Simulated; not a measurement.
Timings for Si2H5O2F: B3LYP5 and r²SCAN0

Si2H5O2F (SMILES O[SiH](O)[SiH2]F) has 10 atoms, and is taken here as neutral and with spin multiplicity 3, which need not be its ground state. A run at the r²SCAN0-D3(BJ)/def2-TZVPP level (247 basis functions) needed 7.5 s, on 4 threads of an Intel Xeon 6975P-C (Granite Rapids). Every run below took under ten seconds.

Neighbour distances include: Si–Si 2.35 Å, Si–F 1.61 Å, Si–O 1.64 to 1.65 Å, Si–H 1.49 Å. Single points with forces, run with an electronic-structure code. Settings: unrestricted. Each run used 4 threads of an Intel Xeon 6975P-C (Granite Rapids).

Method          Basis                       Energy (hartree)  Dipole (D)  Wall time  Notes
B3LYP5          cc-pVDZ (103 functions)     −832.03085        2.40        5.5 s
r²SCAN0-D3(BJ)  def2-TZVPP (247 functions)  −833.45331        2.13        7.5 s      scalar-relativistic

No ratio is drawn from the two times, since the runs differ in settings.

The r²SCAN0-D3(BJ)/def2-TZVPP run was launched with:
    dft run in.yaml --threads 4 --pin off --events-out ev --progress --plain --max-ram 10444MiB

Times are wall-clock times, each measured once on a host shared with other jobs, which makes it rough. The times of the program are those of a development build of December 2026. Unless noted, its times include a search for a lower state from other starts. The results hold for the settings shown, and need not be converged.
